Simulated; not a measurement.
# The cost of calculations on C8H18F2Ge

C8H18F2Ge (SMILES CC(C)[CH2][Ge]([F])([F])[CH2]C(C)C) has 29 atoms, and is taken here as neutral and with spin multiplicity 3, which need not be its ground state. A run at the B97M-V/def2-SVPD level (388 basis functions) needed 16 s, on one NVIDIA H100 GPU and 11 threads of an AMD EPYC 7R13 (Zen 3). Every run below took under a minute.

Neighbour distances: Ge–F 1.74 Å, Ge–C 1.94 Å, C–C 1.52 to 1.53 Å, C–H 1.09 to 1.10 Å. Single points, run with an electronic-structure code. Settings: unrestricted.

| Method | Basis | Energy (hartree) | Dipole (D) | Wall time | Hardware | Notes |
| --- | --- | --- | --- | --- | --- | --- |
| BLYP | cc-pVDZ (257 functions) | −2592.02496 | – | 13 s | 11 threads, AMD EPYC 7R13 (Zen 3) |  |
| B97M-V | def2-SVPD (388 functions) | −2591.15875 | 2.88 | 16 s | 1 × NVIDIA H100 + 11 threads, AMD EPYC 7R13 (Zen 3) | also forces |

No cost ratio is given, since the runs differ in hardware and settings.

The B97M-V/def2-SVPD run was launched with `dft run in.yaml --threads 11 --pin off --events-out ev --progress --plain --max-ram 174080MiB --backend cuda --devices 0, --max-vram 75GiB`.

Times are wall-clock times, each measured once on a shared host, where other jobs can slow it. The times of the program are those of a development build of December 2026. Unless noted, its times include a search for a lower state from other starts. The results hold for the settings shown, and need not be converged.
